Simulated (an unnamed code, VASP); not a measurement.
# BiP3Te at 2 levels of theory: results, times and hardware

The system is a crystal of composition BiP3Te. A relaxation of cell and atoms at the r²SCAN+rVV10 level (10 atoms, 4×4×4 k mesh) took 2.8 min in the unnamed code, on 4 threads of an Arm Neoverse V1.

Starting cell: 10 atoms, space group R-3, edges of 8.413 Å, angles of 43.9°, 26.05 Å³ per atom. Relaxation of cell and atoms, computed with the unnamed code. Settings: plane waves to 500 eV with PAW; a 4×4×4 k mesh; no spin polarisation. r²SCAN+rVV10 took 2.8 min on 4 threads of an Arm Neoverse V1. Result: relaxed volume 26.73 Å³/atom, no gap.

The cell is the same as at the start above. Single point with forces and stress, computed with VASP 6.6.1. Settings: plane waves to 500 eV with PAW (Bi_d, P, Te); a 4×4×4 k mesh; no spin polarisation; PBEsol with 1 MPI rank on an Intel Xeon. Result: no gap, pressure 0.0 GPa, largest force 0.020 eV/Å.

The r²SCAN+rVV10 run was launched with `dft run input.yaml --threads 4 --pin off --max-ram 4608MiB --backend cpu --events-out ev --progress --plain --runs-dir out`.

Each time is the wall time of a single run on a shared host, where other jobs can slow it. The times of the unnamed code are those of a development build of December 2026. Results belong to these settings; their convergence is not shown here.
